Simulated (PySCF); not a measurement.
# How long does G₀W₀@PBE0 take for CuH2OF?

The system is CuH2OF in a periodic box. A run at the G₀W₀@PBE0 level (5 atoms, 1×1×1 k mesh) needed 12 s in PySCF, on 2 threads of an Arm Neoverse V2, building on an earlier run.

Cell: 5 atoms, edges of 13.000, 12.000 and 12.000 Å, angles of 90°. Single points, computed with PySCF 2.14.0. Settings: Gaussian basis def2-svp (all-electron); a 1×1×1 k mesh; no spin polarisation; integrals read from an earlier run. Each run used 2 threads of an Arm Neoverse V2.
- RPA@PBE (7 frozen bands; time includes a second solve with a finite-size correction): 18 s; correlation energy −5.794 eV/atom
- G₀W₀@PBE0 (7 frozen bands): 12 s; gap 8.11 eV

No ratio is drawn from the two times, because of a start from an earlier run. The 8.11 eV of G₀W₀@PBE0 is a quasiparticle gap; its starting point has 5.19 eV.

The G₀W₀@PBE0 run was launched with `OMP_NUM_THREADS=2 python -u run.py > log`.

Times are wall-clock times, each measured once on a host shared with other jobs, which makes it rough. Gaps lie between the cell's highest filled and lowest empty level on the k mesh. Results belong to these settings; their convergence is not shown here.
